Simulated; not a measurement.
# The cost of calculations on BePbBr6

The system is a crystal of composition BePbBr6. A relaxation of cell and atoms at the r²SCAN+rVV10 level (8 atoms, 6×6×4 k mesh) needed 65 s, on 4 threads of an Arm Neoverse V1. Every run below took under five minutes.

Starting cell: 8 atoms, space group P4/mmm, edges of 4.843, 4.843 and 8.365 Å, angles of 90°, 24.53 Å³ per atom. Relaxation of cell and atoms, run with an electronic-structure code. Settings: plane waves to 500 eV with PAW; a 6×6×4 k mesh; no spin polarisation. r²SCAN+rVV10 took 65 s on 4 threads of an Arm Neoverse V1. Result: relaxed volume 25.73 Å³/atom, no gap.

Starting cell: 8 atoms, space group P4/mmm, edges of 5.108, 5.108 and 10.072 Å, angles of 90°, 32.85 Å³ per atom. Relaxation of cell and atoms, computed with an electronic-structure code. Settings: plane waves to 420 eV with PAW; a 4×4×2 k mesh; no spin polarisation. PBEsol took 19 s on 4 threads of an Arm Neoverse V1. Result: relaxed volume 24.53 Å³/atom, no gap.

The r²SCAN+rVV10 run was launched with `dft run input.yaml --threads 4 --pin off --max-ram 4608MiB --backend cpu --events-out ev --progress --plain --runs-dir out`.

Times are wall-clock times, each measured once on a host shared with other jobs, which makes it rough. The times of the program are those of a development build of December 2026. The results hold for the settings shown, and need not be converged.
